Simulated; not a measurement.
# SiNH2Br3 at 2 levels of theory: results, times and hardware

SiNH2Br3 has 7 atoms, and is taken here with a charge of +1 and with spin multiplicity 2. A run at the LC-ωPBE/def2-TZVPD level (269 basis functions) finished in 1.7 min, on 4 threads of an Intel Xeon Platinum 8488C (Sapphire Rapids). Every run below took under five minutes.

Neighbour distances: Si–Br 2.20 to 2.22 Å, Si–N 1.69 Å, N–H 1.01 Å. Single points, computed with an electronic-structure code. Hardware for each run: 4 threads of an Intel Xeon Platinum 8488C (Sapphire Rapids).
- BLYP-D3(BJ) (cc-pVTZ, 221 functions; restricted open-shell): 28 s; energy −8068.00074 hartree
- LC-ωPBE (def2-TZVPD, 269 functions; unrestricted; scalar-relativistic; also forces): 1.7 min; energy −8141.32426 hartree

No ratio is drawn from the two times, since the runs differ in settings.

The LC-ωPBE/def2-TZVPD run was launched with `dft run in.yaml --threads 4 --pin off --events-out ev --progress --plain --max-ram 11315MiB`.

Each time is the wall time of a single run on a host shared with other jobs, which makes it rough. The program was a development build of December 2026, and later builds may differ in speed. Unless noted, its times include a search for a lower state from other starts. Results belong to these settings; their convergence is not shown here.
